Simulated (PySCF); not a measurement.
# Timings for C4H4F4O2: LC-ωPBE and PBE0

C4H4F4O2 (SMILES FC1COC1OC(F)(F)F) has 14 atoms, and is taken here as neutral and with spin multiplicity 1. An NMR calculation at the PBE0/pcSseg-1 level (190 basis functions) took 24 s in PySCF, on 1 thread of an Intel Xeon 6975P-C (Granite Rapids).

Neighbour distances: C–F 1.32 to 1.35 Å, C–O 1.33 to 1.44 Å, C–C 1.53 to 1.54 Å, C–H 1.09 to 1.10 Å. NMR calculations, run with PySCF 2.14.0 (with in-house routines). Settings: pcSseg-1 (190 functions); density fitting.
- LC-ωPBE: 62 s on 1 thread of an Arm Neoverse V2; mean C shielding 89.3 ppm, mean H shielding 26.40 ppm, HOMO–LUMO gap 14.73 eV
- PBE0 (also fields on a grid): 24 s on 1 thread of an Intel Xeon 6975P-C (Granite Rapids); mean C shielding 85.4 ppm, mean H shielding 26.27 ppm, HOMO–LUMO gap 9.71 eV

No ratio is drawn from the two times, since the runs differ in hardware and settings.

Times are wall-clock times, each measured once on a host shared with other jobs, which makes it rough. The results hold for the settings shown, and need not be converged.
